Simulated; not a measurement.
# The cost of calculations on Mn3AlC

The system is a crystal of composition Mn3AlC. A relaxation of cell and atoms at the r²SCAN level (5 atoms, 10×10×10 k mesh) took 3.9 min, on 1 thread of an Arm Neoverse V2. Every run below took under five minutes.

Starting cell: 5 atoms, space group Pm-3m, edges of 3.798 Å, angles of 90°, 10.95 Å³ per atom. Relaxations of cell and atoms, computed with an electronic-structure code. Further output: populations. Settings: a 10×10×10 k mesh; spin-polarised. Each one ran with 1 thread of an Arm Neoverse V2.
- PBE (plane waves to 420 eV with PAW): 38 s; relaxed volume 10.96 Å³/atom, no gap, net moment 3.86 μB
- r²SCAN (plane waves to 500 eV with PAW): 3.9 min; relaxed volume 12.36 Å³/atom, no gap, net moment 9.22 μB

No ratio is drawn from the two times, since the runs differ in settings.

The r²SCAN run was launched with `dft run input.yaml --threads 1 --pin off --max-ram 2560MiB --backend cpu --events-out ev --progress --plain --runs-dir out`.

Times are wall-clock times, each measured once on a host shared with other jobs, which makes it rough. The times of the program are those of a development build of December 2026. With spin, its times can include a search for a lower state. Some runs may not have reached the lowest state. The results hold for the settings shown, and need not be converged.
